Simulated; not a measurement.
# Si3H7OBr: results and run times by method

Si3H7OBr (SMILES O[SiH](Br)[SiH2][SiH3]) has 12 atoms, and is taken here as neutral and with spin multiplicity 3, which need not be its ground state. A run at the PBE0/def2-SVPD level (192 basis functions) took 2.6 min, on 2 threads of an AMD EPYC (Zen 3).

Neighbour distances include: Si–Br 2.26 Å, Si–Si 2.34 to 2.35 Å, Si–O 1.67 Å, Si–H 1.49 Å. Single point, run with an electronic-structure code. Settings: def2-SVPD (192 functions); unrestricted. PBE0 took 2.6 min on 2 threads of an AMD EPYC (Zen 3). Result: energy −3520.57812 hartree.

Another geometry was used too. Neighbour distances include: Si–Br 2.26 Å, Si–Si 2.30 to 2.32 Å, Si–O 1.62 Å, Si–H 1.46 to 1.47 Å. Single point, computed with an electronic-structure code. Settings: def2-SVP (135 functions); unrestricted; no search from other starts. r²SCAN-D4 took 23 s on 2 threads of an AMD EPYC (Zen 3). Result: energy −3521.18170 hartree.

The PBE0/def2-SVPD run was launched with `dft run input.yaml --threads 2 --pin off --max-ram 5220MiB --events-out events.jsonl --progress --plain --runs-dir runs`.

Times are wall-clock times, each measured once on a host shared with other jobs, which makes it rough. The times of the program are those of a development build of December 2026. Unless noted, its times include a search for a lower state from other starts. Results belong to these settings; their convergence is not shown here.
